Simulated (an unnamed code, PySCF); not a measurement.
# Timings for ZnBSiH5S: BLYP, CCSD(T) and more

ZnBSiH5S (SMILES [SiH3]B[S][ZnH]) has 9 atoms, and is taken here as neutral and with spin multiplicity 1. A run at the CCSD(T)/def2-TZVPP level (249 basis functions) needed 66 s in the unnamed code, on 4 threads of an Intel Xeon Platinum 8488C (Sapphire Rapids). Every run below took under five minutes.

Neighbour distances include: Zn–S 2.22 Å, B–S 1.77 Å, B–Si 2.01 Å, Zn–H 1.54 Å. Single points, computed with the unnamed code. Hardware for each run: 4 threads of an Intel Xeon Platinum 8488C (Sapphire Rapids).

| Method | Basis | Energy (hartree) | Correlation energy (hartree) | HOMO–LUMO gap (eV) | Dipole (D) | Wall time | Notes |
| --- | --- | --- | --- | --- | --- | --- | --- |
| BLYP-D4 | def2-TZVPP (249 functions) | −2495.06449 | – | 3.61 | – | 1.6 s |  |
| revPBE-D4 | def2-TZVPP (249 functions) | −2494.75217 | – | 3.59 | – | 1.5 s |  |
| B97M-V | def2-TZVPP (249 functions) | −2494.47536 | – | 4.02 | – | 5.5 s |  |
| r²SCAN-D4 | def2-TZVPP (249 functions) | −2494.90607 | – | 3.98 | 0.75 | 3.3 s | also forces |
| HSE06-D4 | def2-TZVPP (249 functions) | −2494.42840 | – | 4.76 | – | 2.8 s |  |
| PBE0-D4 | def2-TZVPP (249 functions) | −2494.44687 | – | 5.53 | – | 2.5 s |  |
| r²SCAN0-D4 | def2-TZVPP (249 functions) | −2494.85894 | – | 5.79 | – | 3.8 s |  |
| B2PLYP | def2-TZVPP (249 functions) | −2494.42845 | – | – | – | 4.1 s | 20 frozen orbitals |
| MP2 | def2-QZVPP (447 functions) | −2492.96143 | −0.98349 | – | – | 15 s | 20 frozen orbitals |
| RPA@PBE | def2-TZVPP (249 functions) | −2493.23744 | −1.40510 | – | – | 3.4 s | 20 frozen orbitals |
| CCSD(T) | def2-TZVPP (249 functions) | −2492.87084 | −0.95551 | – | – | 66 s | 20 frozen orbitals |

With matching settings and hardware, B2PLYP/def2-TZVPP took about 2.7 times as long as BLYP-D4/def2-TZVPP, RPA@PBE/def2-TZVPP about 2.2 times and CCSD(T)/def2-TZVPP about 42 times. No ratio to BLYP-D4/def2-TZVPP is drawn for r²SCAN-D4/def2-TZVPP or MP2/def2-QZVPP, since the runs differ in settings.

Another geometry was used too. Neighbour distances include: Zn–S 2.28 Å, B–S 1.75 Å, B–Si 1.96 Å, Zn–H 1.51 Å. Single point, computed with PySCF 2.14.0. Settings: def2-SVP (106 functions), G₀W₀@B3LYP. Result: HOMO–LUMO gap 9.26 eV.

The GW gap is that between quasiparticle levels.

The CCSD(T)/def2-TZVPP run was launched with `dft run in.yaml --threads 4 --pin off --events-out ev --progress --plain --max-ram 10444MiB`.

Each time is the wall time of a single run on a shared host, where other jobs can slow it. The times of the unnamed code are those of a development build of December 2026. Unless noted, its times include a search for a lower state from other starts. The results hold for the settings shown, and need not be converged.
